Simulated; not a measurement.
# The cost of calculations on CH3SiZn

CH3SiZn has 6 atoms, and is taken here with a charge of −1 and with spin multiplicity 1. A run at the r²SCAN-D4/def2-SVPD level (102 basis functions) took 6.0 s, on 1 thread of an AMD EPYC (Zen 3). Every run below took under ten seconds.

Neighbour distances: Zn–Si 2.26 Å, C–H 1.11 to 1.12 Å. No bond of normal length joins CH3 and ZnSi, which come within 2.69 Å. Single points, run with an electronic-structure code. Hardware for each run: 1 thread of an AMD EPYC (Zen 3).

| Method | Basis | Energy (hartree) | HOMO–LUMO gap (eV) | Wall time | Notes |
| --- | --- | --- | --- | --- | --- |
| r²SCAN-D4 | def2-SVPD (102 functions) | −2108.21896 | 0.09 | 6.0 s | no search from other starts |
| HF | STO-3G (35 functions) | −2081.65451 | – | 3.3 s |  |

No cost ratio is given, since the runs differ in settings. The highest filled level lies above zero in at least one run, where the extra charge is then held only by the finite basis.

The r²SCAN-D4/def2-SVPD run was launched with `dft run input.yaml --threads 1 --pin off --max-ram 2610MiB --events-out events.jsonl --progress --plain --runs-dir runs`.

Each time is the wall time of a single run on a shared host, where other jobs can slow it. The program was a development build of December 2026, and later builds may differ in speed. Unless noted, its times include a search for a lower state from other starts. The results hold for the settings shown, and need not be converged.
